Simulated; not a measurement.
# How long does r²SCAN take for C5H6F2O2?

C5H6F2O2 (SMILES FC(F)OC1=CCCO1) has 15 atoms, and is taken here as neutral and with spin multiplicity 1. A run at the r²SCAN-D4/def2-SVP level (156 basis functions) finished in 2.2 s, on 4 threads of an Arm Neoverse V1. Every run below took under ten seconds.

Neighbour distances: C–F 1.34 to 1.35 Å, C–O 1.36 to 1.43 Å, C–C 1.33 to 1.54 Å, C–H 1.07 to 1.10 Å. Single points, computed with an electronic-structure code. Each run used 4 threads of an Arm Neoverse V1.

| Method | Basis | Energy (hartree) | Wall time | Notes |
| --- | --- | --- | --- | --- |
| r²SCAN-D4 | def2-SVP (156 functions) | −543.56317 | 2.2 s | no search from other starts |
| HF | STO-3G (51 functions) | −534.27656 | 0.24 s |  |

No cost ratio is given, since the runs differ in settings.

The r²SCAN-D4/def2-SVP run was launched with `dft run input.yaml --threads 4 --pin off --max-ram 7830MiB --events-out events.jsonl --progress --plain --runs-dir runs`.

Times are wall-clock times, each measured once on a shared host, where other jobs can slow it. The program was a development build of December 2026, and later builds may differ in speed. Unless noted, its times include a search for a lower state from other starts. The results hold for the settings shown, and need not be converged.
